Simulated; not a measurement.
FeGe64 at 2 levels of theory: results, times and hardware

The system is a supercell of composition FeGe64 with a charge of +1 per cell. A run at the HSE06 level (65 atoms, 1×1×1 shifted k mesh) finished in 3.5 min, on one NVIDIA GB300 GPU and 8 threads of an Arm Neoverse V2. Every run below took under five minutes.

Cell: 65 atoms, edges of 11.351 Å, angles of 90°, 22.50 Å³ per atom. Single point with forces, populations and analysis of states, run with an electronic-structure code. Settings: plane waves to 420 eV with PAW; a 1×1×1 shifted k mesh; spin-polarised; symmetry off; total moment held. HSE06 took 3.5 min on one NVIDIA GB300 GPU and 8 threads of an Arm Neoverse V2. Result: largest force 0.179 eV/Å.

At one k point in this cell, the results of HSE06 may be off.

Starting cell: 65 atoms, edges of 11.351 Å, angles of 90°, 22.50 Å³ per atom. Its atoms' positions may differ from those above. Relaxation of the atoms, computed with an electronic-structure code. Further output: populations. Settings: plane waves to 420 eV with PAW; a 1×1×1 shifted k mesh; spin-polarised; symmetry off. PBEsol took 23 s on one NVIDIA GB300 GPU and 8 threads of an Arm Neoverse V2. Result: gap 0.24 eV, net moment 3.00 μB.

The HSE06 run was launched with:
    dft run in.yaml --threads 8 --pin off --max-ram 118750MiB --runs-dir r --events-out ev --progress --plain --backend cuda --devices 0,

Each time is the wall time of a single run on a shared host, where other jobs can slow it. Other jobs may have used the GPU too. The times of the program are those of a development build of December 2026. With spin, its times can include a search for a lower state. Gaps lie between the cell's highest filled and lowest empty level on the k mesh. The results hold for the settings shown, and need not be converged.
